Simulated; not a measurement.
# ZnH2OBrF: results and run times by method

ZnH2OBrF has 6 atoms, and is taken here as neutral and with spin multiplicity 1. A geometry optimisation at the BHLYP-D4/def2-SVP level (101 basis functions) needed 15 s, on 4 threads of an Intel Xeon 6975P-C (Granite Rapids). Every run below took under five minutes.

Neighbour distances at the start: Zn–F 1.77 Å, Zn–O 1.76 Å, Br–H 1.47 Å, O–H 0.95 Å. No bond of normal length joins ZnHOF and HBr, which come within 2.17 Å. Geometry optimisation, run with an electronic-structure code. Settings: def2-SVP (101 functions); unrestricted. BHLYP-D4 took 15 s on 4 threads of an Intel Xeon 6975P-C (Granite Rapids). Result: energy −4529.04146 hartree, dipole 1.17 D.

Neighbour distances at the start: Zn–F 1.77 Å, Zn–O 1.76 Å, Br–H 1.48 Å, O–H 0.97 Å. No bond of normal length joins ZnHOF and HBr, which come within 2.17 Å. Geometry optimisation, run with an electronic-structure code. Settings: def2-SVP (101 functions). r²SCAN-D4 took 1.9 min on 2 threads of an Arm Neoverse N1. Result: energy −4529.09327 hartree, dipole 0.66 D.

The BHLYP-D4 run was launched with `dft run input.yaml --threads 4 --pin off --max-ram 5120MiB --backend cpu --events-out ev --progress --plain --runs-dir out`.

Times are wall-clock times, each measured once on a shared host, where other jobs can slow it. The program was a development build of December 2026, and later builds may differ in speed. Unless noted, its times include a search for a lower state from other starts. Results belong to these settings; their convergence is not shown here.
